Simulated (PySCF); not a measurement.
# Timings for C8H21BOP: B97-2 and PBE0

C8H21BOP (SMILES [BH3-]P(=O)(C(C)(C)C)C(C)(C)C) has 32 atoms, and is taken here with a charge of −1 and with spin multiplicity 1. An NMR calculation at the PBE0/pcSseg-1 level (299 basis functions) needed 1.9 min in PySCF, on 1 thread of an Arm Neoverse V1. Every run below took under five minutes.

Neighbour distances include: P–O 1.53 Å, C–P 1.91 Å, B–P 1.94 Å, C–C 1.52 to 1.53 Å. NMR calculations, run with PySCF 2.14.0 (with in-house routines). Settings: pcSseg-1 (299 functions); density fitting. Each one ran with 1 thread of an Arm Neoverse V1.

| Method | Mean C shielding (ppm) | Mean H shielding (ppm) | HOMO–LUMO gap (eV) | Wall time | Notes |
| --- | --- | --- | --- | --- | --- |
| B97-2 | 152.9 | 30.39 | 6.32 | 97 s |  |
| PBE0 | 153.4 | 30.29 | 6.55 | 1.9 min | also field gradients |

No ratio is drawn from the two times, since the runs differ in settings.

Times are wall-clock times, each measured once on a shared host, where other jobs can slow it. Results belong to these settings; their convergence is not shown here.
